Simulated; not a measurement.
# What HF and r²SCAN cost for Si2H2S

Si2H2S (SMILES [SiH]#S#[SiH]) has 5 atoms, and is taken here as neutral and with spin multiplicity 1. A run at the r²SCAN-D4/def2-SVP level (64 basis functions) finished in 1.3 s, on 1 thread of an Intel Xeon at 2.6 GHz (Ice Lake). Every run below took under ten seconds.

Neighbour distances: Si–S 2.15 to 2.18 Å, Si–H 1.48 to 1.49 Å. Single points, run with an electronic-structure code. Each one ran with 1 thread of an Intel Xeon at 2.6 GHz (Ice Lake).

| Method | Basis | Energy (hartree) | Wall time | Notes |
| --- | --- | --- | --- | --- |
| r²SCAN-D4 | def2-SVP (64 functions) | −977.93190 | 1.3 s | no search from other starts |
| HF | STO-3G (29 functions) | −965.45763 | 0.14 s |  |

No cost ratio is given, since the runs differ in settings.

The r²SCAN-D4/def2-SVP run was launched with `dft run input.yaml --threads 1 --pin off --max-ram 2610MiB --events-out events.jsonl --progress --plain --runs-dir runs`.

Times are wall-clock times, each measured once on a shared host, where other jobs can slow it. The program was a development build of December 2026, and later builds may differ in speed. Unless noted, its times include a search for a lower state from other starts. Results belong to these settings; their convergence is not shown here.
